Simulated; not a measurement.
How long does PBE0 take for As3P2?

As3P2 has 5 atoms, and is taken here as neutral and with spin multiplicity 2. A run at the PBE0-D4/def2-TZVP level (218 basis functions) took 17 s, on 4 threads of an Arm Neoverse V1. Every run below took under a minute.

Neighbour distances: As–As 2.46 to 2.60 Å, As–P 2.35 to 2.45 Å, P–P 2.23 Å. Single points, run with an electronic-structure code. Settings: def2-TZVP (218 functions); unrestricted; no search from other starts. Hardware for each run: 4 threads of an Arm Neoverse V1.

Method     Energy (hartree)  Wall time  Notes
PBE-D4     −7389.12601       6.5 s      started from an earlier run
r²SCAN-D4  −7390.33658       17 s       started from an earlier run
PBE0-D4    −7389.35423       17 s

No ratio to PBE-D4 is drawn for r²SCAN-D4 or PBE0-D4, because of different settings or a start from an earlier run.

The PBE0-D4 run was launched with:
    dft run in.yaml --threads 4 --pin off --events-out ev --progress --plain --max-ram 8704MiB

Each time is the wall time of a single run on a host shared with other jobs, which makes it rough. The program was a development build of December 2026, and later builds may differ in speed. Results belong to these settings; their convergence is not shown here.
